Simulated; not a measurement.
# CH2SiSn at 2 levels of theory: results, times and hardware

CH2SiSn (SMILES [SiH2]=[C]=[Sn]) has 5 atoms, and is taken here as neutral and with spin multiplicity 3, which need not be its ground state. A run at the r²SCAN-D4/def2-SVP level (68 basis functions) finished in 6.3 s, on 1 thread of an Arm Neoverse N1. Every run below took under a minute.

Neighbour distances: Sn–C 2.08 Å, Si–C 1.77 Å, Si–H 1.46 Å. Single points, computed with an electronic-structure code. Settings: unrestricted. Each run used 1 thread of an Arm Neoverse N1.

| Method | Basis | Energy (hartree) | Wall time | Notes |
| --- | --- | --- | --- | --- |
| r²SCAN-D4 | def2-SVP (68 functions) | −542.85879 | 6.3 s | no search from other starts; core potential |
| HF | STO-3G (43 functions) | −6287.26943 | 12 s |  |

No ratio is drawn from the two times, since the runs differ in settings. ⟨S²⟩ of the unrestricted determinant reaches 2.72, against 2.00 for a pure spin state.

The r²SCAN-D4/def2-SVP run was launched with `dft run input.yaml --threads 1 --pin off --max-ram 2610MiB --events-out events.jsonl --progress --plain --runs-dir runs`.

Each time is the wall time of a single run on a shared host, where other jobs can slow it. The times of the program are those of a development build of December 2026. Unless noted, its times include a search for a lower state from other starts. Results belong to these settings; their convergence is not shown here.
